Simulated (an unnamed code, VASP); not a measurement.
# Cs2SrS2: results and run times by method

The system is a crystal of composition Cs2SrS2. A relaxation of cell and atoms at the r²SCAN+rVV10 level (5 atoms, 6×6×6 k mesh) needed 45 s in the unnamed code, on 2 threads of an AMD EPYC 9R45 (Zen 5).

Starting cell: 5 atoms, space group I4/mmm, edges of 10.291 Å, angles of 152.6°, 152.6° and 39.2°, 46.17 Å³ per atom. Relaxation of cell and atoms, computed with the unnamed code. Settings: plane waves to 500 eV with PAW; a 6×6×6 k mesh; no spin polarisation. r²SCAN+rVV10 took 45 s on 2 threads of an AMD EPYC 9R45 (Zen 5). Result: relaxed volume 46.99 Å³/atom, gap 0.25 eV.

The cell is the same as at the start above. Single point with forces and stress, computed with VASP 6.6.1. Settings: plane waves to 500 eV with PAW (Cs_sv, S, Sr_sv); a 6×6×6 k mesh; no spin polarisation; PBEsol. Result: gap 0.06 eV, pressure 0.1 GPa, largest force 0.047 eV/Å.

The r²SCAN+rVV10 run was launched with `dft run input.yaml --threads 2 --pin off --max-ram 2211MiB --backend cpu --events-out ev --progress --plain --runs-dir out`.

Times are wall-clock times, each measured once on a host shared with other jobs, which makes it rough. The unnamed code was a development build of December 2026, and later builds may differ in speed. Gaps are read on the k mesh, which can miss the band edges. The results hold for the settings shown, and need not be converged.
